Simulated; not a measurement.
# Al32H2O49: results and run times by method

The system is a slab of composition Al32H2O49. A run at the HSE06-D3(BJ) level (83 atoms, 1×1×1 k mesh) finished in 48 s, on 8 threads of an Intel Xeon 6975P-C (Granite Rapids). Every run below took under a minute.

Cell: 83 atoms, edges of 9.518, 9.518 and 23.672 Å, angles of 90°, 90° and 120°. Single points, run with an electronic-structure code. Settings: a 1×1×1 k mesh; no spin polarisation.

| Method | Basis | Gap (eV) | Largest force (eV/Å) | Wall time | Hardware | Notes |
| --- | --- | --- | --- | --- | --- | --- |
| PBE | PAW, 420 eV | 0.48 | 6.449 | 2.9 s | 1 × NVIDIA H100 + 4 threads, AMD EPYC 7R13 (Zen 3) | also forces |
| RPBE | PAW, 420 eV | 0.45 | 6.237 | 4.4 s | 1 × NVIDIA H100 + 4 threads, AMD EPYC 7R13 (Zen 3) | also forces |
| r²SCAN | PAW, 500 eV | 0.79 | 7.254 | 13 s | 1 × NVIDIA H100 + 4 threads, AMD EPYC 7R13 (Zen 3) | also forces |
| HSE06-D3(BJ) | PAW, 420 eV | 1.61 | – | 48 s | 8 threads, Intel Xeon 6975P-C (Granite Rapids) |  |
| HSE06-D3(BJ) | PAW, 420 eV | 1.61 | – | 14 s | 1 × NVIDIA H100 + 4 threads, AMD EPYC 7R13 (Zen 3) |  |

No ratio to PBE is drawn for r²SCAN, HSE06-D3(BJ) (CPU) or HSE06-D3(BJ) (GPU), since the runs differ in hardware or settings. From PBE to HSE06-D3(BJ) (CPU) the gap goes from 0.48 to 1.61 eV. The forces show that the atoms are well away from equilibrium.

The HSE06-D3(BJ) (CPU) run was launched with `dft run input.yaml --threads 8 --pin off --max-ram 15360MiB --backend cpu --events-out ev --progress --plain --runs-dir out`.

Times are wall-clock times, each measured once on a shared host, where other jobs can slow it. Other jobs may have used the GPU too. The times of the program are those of a development build of December 2026. Gaps lie between the cell's highest filled and lowest empty level on the k mesh. The 1×1×1 mesh is coarse, and a denser one would cost more. The results hold for the settings shown, and need not be converged.
